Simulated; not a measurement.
# What LDA and CCSD(T) cost for C3H6BN

C3H6BN has 11 atoms, and is taken here as neutral and with spin multiplicity 1. A run at the CCSD(T)/def2-TZVPP level (239 basis functions) needed 10 min, on 2 threads of an Arm Neoverse V1.

Neighbour distances: C–N 1.16 to 1.40 Å, B–C 1.44 to 1.52 Å, C–H 1.09 Å, B–H 1.20 Å. Single points, computed with an electronic-structure code. Each run used 2 threads of an Arm Neoverse V1.

| Method | Basis | Energy (hartree) | Correlation energy (hartree) | HOMO–LUMO gap (eV) | Dipole (D) | Wall time | Notes |
| --- | --- | --- | --- | --- | --- | --- | --- |
| LDA | def2-TZVPP (239 functions) | −195.70149 | – | 2.98 | – | 1.8 s |  |
| revPBE-D4 | def2-TZVPP (239 functions) | −197.50828 | – | 2.99 | – | 2.8 s |  |
| B97M-V | def2-TZVPP (239 functions) | −197.54285 | – | 3.26 | – | 12 s |  |
| r²SCAN-D4 | def2-TZVPP (239 functions) | −197.41761 | – | 3.26 | 6.06 | 6.5 s | also forces |
| HF | def2-TZVPD (239 functions) | −196.23059 | – | – | – | 1.6 s |  |
| HSE06-D4 | def2-TZVPP (239 functions) | −197.28189 | – | 3.96 | – | 3.9 s |  |
| PBE0-D4 | def2-TZVPP (239 functions) | −197.29366 | – | 4.73 | – | 3.6 s |  |
| r²SCAN0-D4 | def2-TZVPP (239 functions) | −197.39125 | – | 4.91 | – | 6.0 s |  |
| B2PLYP | def2-TZVPP (239 functions) | −197.36182 | – | – | – | 8.5 s | 5 frozen orbitals |
| MP2 | def2-QZVPP (465 functions) | −197.08238 | −0.84153 | – | – | 36 s | 5 frozen orbitals |
| RPA@PBE | def2-TZVPP (239 functions) | −197.48470 | −1.30475 | – | – | 11 s | 5 frozen orbitals |
| CCSD(T) | def2-TZVPP (239 functions) | −197.09659 | −0.86465 | – | – | 10 min | 5 frozen orbitals |

With matching settings and hardware, B2PLYP/def2-TZVPP took about 4.9 times as long as LDA/def2-TZVPP, RPA@PBE/def2-TZVPP about 6.0 times and CCSD(T)/def2-TZVPP about 350 times. No ratio to LDA/def2-TZVPP is drawn for r²SCAN-D4/def2-TZVPP or MP2/def2-QZVPP, since the runs differ in settings.

The CCSD(T)/def2-TZVPP run was launched with `dft run in.yaml --threads 2 --pin off --events-out ev --progress --plain --max-ram 4352MiB`.

Each time is the wall time of a single run on a shared host, where other jobs can slow it. The times of the program are those of a development build of December 2026. Unless noted, its times include a search for a lower state from other starts. The results hold for the settings shown, and need not be converged.
